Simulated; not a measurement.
# The cost of calculations on C3H12Si3

C3H12Si3 (SMILES C=C(C)[SiH]([SiH3])[SiH3]) has 18 atoms, and is taken here as neutral and with spin multiplicity 1. A run at the r²SCAN-D4/def2-SVP level (156 basis functions) took 3.3 s, on 2 threads of an Intel Xeon at 2.7 GHz. Every run below took under ten seconds.

Neighbour distances include: Si–Si 2.33 Å, Si–C 1.90 Å, C–C 1.33 to 1.50 Å, Si–H 1.47 to 1.48 Å. Single points, computed with an electronic-structure code. Each one ran with 2 threads of an Intel Xeon at 2.7 GHz.

| Method | Basis | Energy (hartree) | Wall time | Notes |
| --- | --- | --- | --- | --- |
| r²SCAN-D4 | def2-SVP (156 functions) | −989.46593 | 3.3 s | no search from other starts |
| HF | STO-3G (54 functions) | −976.01448 | 0.63 s |  |

No cost ratio is given, since the runs differ in settings.

The r²SCAN-D4/def2-SVP run was launched with `dft run input.yaml --threads 2 --pin off --max-ram 5220MiB --events-out events.jsonl --progress --plain --runs-dir runs`.

Times are wall-clock times, each measured once on a host shared with other jobs, which makes it rough. The program was a development build of December 2026, and later builds may differ in speed. Unless noted, its times include a search for a lower state from other starts. The results hold for the settings shown, and need not be converged.
